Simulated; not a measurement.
# Timings for NaP2HF2: HF and r²SCAN

NaP2HF2 has 6 atoms, and is taken here as neutral and with spin multiplicity 1. A run at the r²SCAN-D4/def2-SVP level (84 basis functions) finished in 3.0 s, on 1 thread of an Arm Neoverse V1. Every run below took under ten seconds.

Neighbour distances include: P–P 2.07 Å, Na–P 2.71 to 2.88 Å, P–F 1.70 to 1.85 Å, Na–F 1.95 Å. Single points, run with an electronic-structure code. Each one ran with 1 thread of an Arm Neoverse V1.
- r²SCAN-D4 (def2-SVP, 84 functions; no search from other starts): 3.0 s; energy −1044.75766 hartree
- HF (STO-3G, 38 functions): 0.24 s; energy −1030.32243 hartree

No ratio is drawn from the two times, since the runs differ in settings.

The r²SCAN-D4/def2-SVP run was launched with `dft run input.yaml --threads 1 --pin off --max-ram 2610MiB --events-out events.jsonl --progress --plain --runs-dir runs`.

Each time is the wall time of a single run on a shared host, where other jobs can slow it. The times of the program are those of a development build of December 2026. Unless noted, its times include a search for a lower state from other starts. Results belong to these settings; their convergence is not shown here.
